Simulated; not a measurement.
# The cost of calculations on MoSe2

MoSe2 has 3 atoms, and is taken here with a charge of −1 and with spin multiplicity 2. A run at the PBE0-D4/def2-TZVPD level (154 basis functions) needed 12 s, on 4 threads of an Intel Xeon Platinum 8488C (Sapphire Rapids), building on an earlier run.

Neighbour distances: Mo–Se 2.50 Å, Se–Se 2.35 Å. Single points, computed with an electronic-structure code. Settings: def2-TZVPD (154 functions); unrestricted; no search from other starts; core potential; started from an earlier run. Each run used 4 threads of an Intel Xeon Platinum 8488C (Sapphire Rapids).

| Method | Energy (hartree) | Wall time | Notes |
| --- | --- | --- | --- |
| PBE-D4 | −4870.64204 | 11 s | also forces |
| B97M-V | −4870.44308 | 32 s |  |
| r²SCAN-D4 | −4871.34228 | 20 s |  |
| PBE0-D4 | −4870.75174 | 12 s |  |
| r²SCAN0-D4 | −4871.28072 | 27 s |  |

No ratio to PBE-D4 is drawn for the higher levels, since the runs differ in settings. The highest filled level lies above zero in at least one run, where the extra charge is then held only by the finite basis. ⟨S²⟩ of the unrestricted determinant reaches 2.54, against 0.75 for a pure spin state.

The PBE0-D4 run was launched with `dft run in.yaml --threads 4 --pin off --events-out ev --progress --plain --max-ram 3916MiB`.

Times are wall-clock times, each measured once on a host shared with other jobs, which makes it rough. The program was a development build of December 2026, and later builds may differ in speed. The results hold for the settings shown, and need not be converged.
